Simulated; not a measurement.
The cost of calculations on ZrTiSi4

The system is a crystal of composition ZrTiSi4. A run at the r²SCAN level (6 atoms, 10×10×10 k mesh) took 79 s, on 4 threads of an Arm Neoverse V2.

Cell: 6 atoms, space group F222, edges of 6.119, 5.049 and 4.929 Å, angles of 75.6°, 53.1° and 51.3°, 15.50 Å³ per atom. Single points with forces and stress, run with an electronic-structure code. Settings: no spin polarisation. Each one ran with 4 threads of an Arm Neoverse V2.

Method  Basis        k mesh    Gap (eV)  Pressure (GPa)  Largest force (eV/Å)  Wall time  Notes
PBE     PAW, 420 eV  4×4×4     none      −0.1            0.066                 1.6 s
r²SCAN  PAW, 500 eV  10×10×10  none      −1.4            0.059                 79 s       also bands on a path, DOS, Bader charges and populations

No cost ratio is given, since the runs differ in settings.

The r²SCAN run was launched with:
    dft run input.yaml --threads 4 --pin off --max-ram 8192MiB --backend cpu --events-out ev --progress --plain --runs-dir out

Each time is the wall time of a single run on a shared host, where other jobs can slow it. The program was a development build of December 2026, and later builds may differ in speed. The results hold for the settings shown, and need not be converged.
